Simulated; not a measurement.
GaPNH at 12 levels of theory: results, times and hardware

GaPNH has 4 atoms, and is taken here with a charge of +1 and with spin multiplicity 4, which need not be its ground state. A run at the CCSDT(Q)/cc-pVDZ level (64 basis functions) needed 79 s, on 1 thread of an Arm Neoverse V2.

Neighbour distances: Ga–P 2.15 Å, Ga–N 1.85 Å, P–H 1.43 Å. Single points, run with an electronic-structure code. Settings: cc-pVDZ (64 functions); unrestricted. Each run used 1 thread of an Arm Neoverse V2.

Method    Energy (hartree)  Correlation energy (hartree)  Wall time  Notes
PBE       −2320.57563       –                             7.5 s
revPBE    −2320.87596       –                             7.5 s
r²SCAN    −2321.02287       –                             18 s       also forces
HF        −2318.64324       –                             4.2 s
B3LYP     −2321.15547       –                             8.5 s
PBE0      −2320.64726       –                             10 s       also forces
ωB97M-V   −2320.94745       –                             39 s       also forces
PBE-QIDH  −2320.12610       –                             18 s       20 frozen orbitals
MP2       −2318.87064       −0.22741                      3.5 s      20 frozen orbitals
RPA@PBE   −2319.04818       −0.44817                      11 s       20 frozen orbitals
CCSD(T)   −2318.92229       −0.27905                      20 s       20 frozen orbitals; also forces
CCSDT(Q)  −2318.92484       −0.28159                      79 s       20 frozen orbitals

No ratio to PBE is drawn for the higher levels, because of different settings or searches for a lower state. CCSDT(Q) lies 2.55 millihartree below CCSD(T).

The CCSDT(Q) run was launched with:
    dft run in.yaml --threads 1 --pin off --events-out ev --progress --plain --max-ram 2393MiB

Times are wall-clock times, each measured once on a host shared with other jobs, which makes it rough. The times of the program are those of a development build of December 2026. Unless noted, its times include a search for a lower state from other starts. The results hold for the settings shown, and need not be converged.
